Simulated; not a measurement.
# Timings for C3H2FGa: HF and r²SCAN

C3H2FGa (SMILES [F][Ga+][C-]1C=C1) has 7 atoms, and is taken here as neutral and with spin multiplicity 1. A run at the r²SCAN-D4/def2-SVP level (98 basis functions) needed 2.0 s, on 2 threads of an Intel Xeon Platinum 8259CL (Cascade Lake). Every run below took under ten seconds.

Neighbour distances: Ga–F 1.84 Å, Ga–C 2.40 Å, C–C 1.34 to 1.42 Å, C–H 1.06 Å. Single points, run with an electronic-structure code. Hardware for each run: 2 threads of an Intel Xeon Platinum 8259CL (Cascade Lake).

| Method | Basis | Energy (hartree) | Wall time | Notes |
| --- | --- | --- | --- | --- |
| r²SCAN-D4 | def2-SVP (98 functions) | −2139.57837 | 2.0 s | no search from other starts |
| HF | STO-3G (40 functions) | −2112.04390 | 1.5 s |  |

No ratio is drawn from the two times, since the runs differ in settings.

The r²SCAN-D4/def2-SVP run was launched with `dft run input.yaml --threads 2 --pin off --max-ram 4350MiB --events-out events.jsonl --progress --plain --runs-dir runs`.

Times are wall-clock times, each measured once on a host shared with other jobs, which makes it rough. The times of the program are those of a development build of December 2026. Unless noted, its times include a search for a lower state from other starts. The results hold for the settings shown, and need not be converged.
